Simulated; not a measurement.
# C2HF2: results and run times by method

C2HF2 (SMILES FF.[C][CH]) has 5 atoms, and is taken here as neutral and with spin multiplicity 2. A run at the r²SCAN-D4/def2-SVP level (61 basis functions) needed 4.8 s, on 1 thread of an AMD EPYC (Zen 3). Every run below took under ten seconds.

Neighbour distances: F–F 1.40 Å, C–C 1.19 Å, C–H 1.06 Å. No bond of normal length joins C2H and F2, which come within 3.26 Å. Single points, run with an electronic-structure code. Settings: unrestricted. Each run used 1 thread of an AMD EPYC (Zen 3).

| Method | Basis | Energy (hartree) | Wall time | Notes |
| --- | --- | --- | --- | --- |
| r²SCAN-D4 | def2-SVP (61 functions) | −275.76286 | 4.8 s | no search from other starts |
| HF | STO-3G (21 functions) | −271.16976 | 2.5 s |  |

No ratio is drawn from the two times, since the runs differ in settings. ⟨S²⟩ of the unrestricted determinant reaches 1.49, against 0.75 for a pure spin state. A busy host probably lengthened the run of HF/STO-3G.

The r²SCAN-D4/def2-SVP run was launched with `dft run input.yaml --threads 1 --pin off --max-ram 2610MiB --events-out events.jsonl --progress --plain --runs-dir runs`.

Times are wall-clock times, each measured once on a host shared with other jobs, which makes it rough. The times of the program are those of a development build of December 2026. Unless noted, its times include a search for a lower state from other starts. The results hold for the settings shown, and need not be converged.
